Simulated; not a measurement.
# What r²SCAN and CCSD(T) cost for InBNH4F

InBNH4F has 8 atoms, and is taken here as neutral and with spin multiplicity 1. A run at the CCSD(T)/def2-SVP level (88 basis functions) took 9.6 s, on 1 thread of an Intel Xeon Platinum 8375C (Ice Lake). Every run below took under ten seconds.

Neighbour distances include: In–N 2.42 Å, In–B 2.52 Å, B–F 1.37 Å, B–N 1.54 Å. Single points, computed with an electronic-structure code. Settings: core potential. Hardware for each run: 1 thread of an Intel Xeon Platinum 8375C (Ice Lake).
- PBE0 (def2-TZVPD, 206 functions; also forces): 9.3 s; energy −371.97402 hartree, HOMO–LUMO gap 5.67 eV, dipole 4.04 D
- MP2 (def2-TZVPP, 199 functions; 7 frozen orbitals): 6.6 s; energy −371.15675 hartree, correlation energy −0.87095 hartree
- CCSD(T) (def2-SVP, 88 functions; 7 frozen orbitals): 9.6 s; energy −370.64971 hartree, correlation energy −0.58791 hartree

No ratio to PBE0/def2-TZVPD is drawn for MP2/def2-TZVPP or CCSD(T)/def2-SVP, since the runs differ in settings.

Another geometry was used too. Neighbour distances include: In–N 2.32 Å, In–B 2.71 Å, B–F 1.38 Å, B–N 1.59 Å. Single point, computed with an electronic-structure code. Settings: def2-SVP (88 functions); no search from other starts; core potential. r²SCAN-D4 took 2.0 s on 1 thread of an Intel Xeon Platinum 8375C (Ice Lake). Result: energy −371.91886 hartree, HOMO–LUMO gap 3.94 eV.

The CCSD(T)/def2-SVP run was launched with `dft run input.yaml --threads 1 --pin off --max-ram 2610MiB --events-out events.jsonl --progress --plain --runs-dir runs`.

Times are wall-clock times, each measured once on a host shared with other jobs, which makes it rough. The program was a development build of December 2026, and later builds may differ in speed. Unless noted, its times include a search for a lower state from other starts. The results hold for the settings shown, and need not be converged.
